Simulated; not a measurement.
# The cost of calculations on CaAl2H8

The system is a periodic cell of composition CaAl2H8. A run at the r²SCAN level (22 atoms, 7×3×7 k mesh) needed 2.2 min, on 1 thread of an Arm Neoverse N1.

Cell: 22 atoms, space group P2_1/c, edges of 4.220, 11.834 and 4.372 Å, angles of 90°, 93.8° and 90°, 9.90 Å³ per atom. Single points with forces, stress and field gradients, run with an electronic-structure code. Settings: a 7×3×7 k mesh; no spin polarisation. Hardware for each run: 1 thread of an Arm Neoverse N1.

| Method | Basis | Gap (eV) | Pressure (GPa) | Largest force (eV/Å) | Wall time | Notes |
| --- | --- | --- | --- | --- | --- | --- |
| PBE | PAW with unfrozen cores, 220 eV | 2.89 | 0.1 | 0.030 | 1.9 min |  |
| r²SCAN | PAW, 500 eV | 3.45 | −1.3 | 0.153 | 2.2 min | also populations |

No cost ratio is given, since the runs differ in settings.

The r²SCAN run was launched with `dft run input.yaml --threads 1 --pin off --max-ram 2560MiB --backend cpu --events-out ev --progress --plain --runs-dir out`.

Each time is the wall time of a single run on a shared host, where other jobs can slow it. The times of the program are those of a development build of December 2026. Gaps are read on the k mesh, which can miss the band edges. Results belong to these settings; their convergence is not shown here.
